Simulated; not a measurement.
# What PBE and r²SCAN cost for ReS3

The system is a crystal of composition ReS3. A run at the r²SCAN level (8 atoms, 6×6×6 k mesh) took 20 s, on 1 thread of an Intel Xeon Platinum 8488C (Sapphire Rapids).

Cell: 8 atoms, space group P6_3/mcm, edges of 5.693, 5.693 and 5.815 Å, angles of 90°, 90° and 120°, 20.40 Å³ per atom. Single points with forces and stress, run with an electronic-structure code. Settings: no spin polarisation. Hardware for each run: 1 thread of an Intel Xeon Platinum 8488C (Sapphire Rapids).
- PBE (plane waves to 420 eV with PAW; 6×6×4 mesh): 6.8 s; no gap, pressure 0.1 GPa, largest force 0.032 eV/Å
- r²SCAN (plane waves to 500 eV with PAW; 6×6×6 mesh): 20 s; no gap, pressure −1.9 GPa, largest force 0.239 eV/Å

No cost ratio is given, since the runs differ in settings.

The r²SCAN run was launched with `dft run input.yaml --threads 1 --pin off --max-ram 2560MiB --backend cpu --events-out ev --progress --plain --runs-dir out`.

Times are wall-clock times, each measured once on a shared host, where other jobs can slow it. The program was a development build of December 2026, and later builds may differ in speed. Results belong to these settings; their convergence is not shown here.
